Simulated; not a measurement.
# What HF and r²SCAN cost for CH4ClGeLi

CH4ClGeLi has 8 atoms, and is taken here as neutral and with spin multiplicity 1. A run at the r²SCAN-D4/def2-SVP level (93 basis functions) took 1.8 s, on 2 threads of an Intel Xeon at 2.7 GHz.

Neighbour distances include: Ge–Cl 2.22 Å, Ge–C 2.04 Å, Li–Ge 2.82 Å, Li–Cl 2.29 Å. Single points, run with an electronic-structure code. Each one ran with 2 threads of an Intel Xeon at 2.7 GHz.
- r²SCAN-D4 (def2-SVP, 93 functions; no search from other starts): 1.8 s; energy −2584.75284 hartree
- HF (STO-3G, 41 functions): 0.43 s; energy −2553.44258 hartree

No ratio is drawn from the two times, since the runs differ in settings.

The r²SCAN-D4/def2-SVP run was launched with `dft run input.yaml --threads 2 --pin off --max-ram 4350MiB --events-out events.jsonl --progress --plain --runs-dir runs`.

Times are wall-clock times, each measured once on a shared host, where other jobs can slow it. The program was a development build of December 2026, and later builds may differ in speed. Unless noted, its times include a search for a lower state from other starts. Results belong to these settings; their convergence is not shown here.
